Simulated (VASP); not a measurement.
# How long does HSE06 take for Cu2ZnSbSe4?

The system is a crystal of composition Cu2ZnSbSe4. A run at the HSE06 level (8 atoms, 2×2×2 k mesh) finished in 27 min in VASP, with 1 MPI rank on an AMD EPYC (Zen 3).

Cell: 8 atoms, space group I-42m, edges of 5.774, 5.774 and 6.999 Å, angles of 65.6°, 65.6° and 90°, 23.69 Å³ per atom. Single points with forces and stress, run with VASP 6.6.1. Settings: no spin polarisation.

| Method | Basis | k mesh | Gap (eV) | Pressure (GPa) | Largest force (eV/Å) | Wall time | Hardware |
| --- | --- | --- | --- | --- | --- | --- | --- |
| PBE | PAW (Cu, Sb, Se, Zn), 600 eV | 7×7×7 | none | 6.1 | 2.922 | 6.2 min | 1 MPI rank, AMD EPYC (Zen 5) |
| HSE06 | PAW (Cu, Sb, Se, Zn), 520 eV | 2×2×2 | none | 4.1 | 2.440 | 27 min | 1 MPI rank, AMD EPYC (Zen 3) |

No cost ratio is given, since the runs differ in hardware and settings. The forces show that the atoms are well away from equilibrium. The time of HSE06 includes a first step with PBE, which took 96 s.

Each step of the HSE06 run was launched with `mpirun -np 1 vasp_std > vasp.out`.

Each time is the wall time of a single run on a host shared with other jobs, which makes it rough. The 2×2×2 mesh is coarse, and a denser one would cost more. The results hold for the settings shown, and need not be converged.
